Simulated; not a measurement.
The cost of calculations on Ga64CAs64

The system is a supercell of composition Ga64CAs64. A run at the HSE06 level (129 atoms, 1×1×1 k mesh) took 87 s, on one NVIDIA H100 GPU and 4 threads of an AMD EPYC 7R13 (Zen 3), building on an earlier run. Every run below took under five minutes.

Cell: 129 atoms, edges of 16.023 Å, angles of 60°, 22.55 Å³ per atom. Single points with forces, computed with an electronic-structure code. Settings: no spin polarisation. Each one ran with one NVIDIA H100 GPU and 4 threads of an AMD EPYC 7R13 (Zen 3).

Method  Basis                         k mesh         Gap (eV)  Largest force (eV/Å)  Wall time  Notes
PBE     PAW (an earlier set), 420 eV  2×2×2 shifted  0.69      0.139                 80 s       started from an earlier run; also populations and analysis of states
r²SCAN  PAW (an earlier set), 500 eV  2×2×2 shifted  0.94      0.301                 25 s
HSE06   PAW (an earlier set), 420 eV  1×1×1          1.18      0.204                 87 s       started from an earlier run; also populations and analysis of states

No ratio to PBE is drawn for r²SCAN or HSE06, since the runs differ in settings.

Each time is the wall time of a single run on a shared host, where other jobs can slow it. Other jobs may have used the GPU too. The program was a development build of December 2026, and later builds may differ in speed. Gaps lie between the cell's highest filled and lowest empty level on the k mesh. Results belong to these settings; their convergence is not shown here.
